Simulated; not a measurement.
How long does r²SCAN take for CH5GaGeO?

CH5GaGeO has 9 atoms, and is taken here as neutral and with spin multiplicity 1. A run at the r²SCAN-D4/def2-SVP level (117 basis functions) needed 2.0 s, on 2 threads of an Arm Neoverse V2.

Neighbour distances include: Ga–O 1.73 Å, Ge–C 2.04 Å, C–O 1.41 Å, Ge–H 1.64 Å. No bond of normal length joins CH3GaGeO, H and H, which come within 0.80 Å. Single points, computed with an electronic-structure code. Each run used 2 threads of an Arm Neoverse V2.

Method     Basis                     Energy (hartree)  Wall time  Notes
r²SCAN-D4  def2-SVP (117 functions)  −4117.45121       2.0 s      no search from other starts
HF         STO-3G (51 functions)     −4066.64949       1.4 s

No ratio is drawn from the two times, since the runs differ in settings.

The r²SCAN-D4/def2-SVP run was launched with:
    dft run input.yaml --threads 2 --pin off --max-ram 4350MiB --events-out events.jsonl --progress --plain --runs-dir runs

Each time is the wall time of a single run on a shared host, where other jobs can slow it. The program was a development build of December 2026, and later builds may differ in speed. Unless noted, its times include a search for a lower state from other starts. Results belong to these settings; their convergence is not shown here.
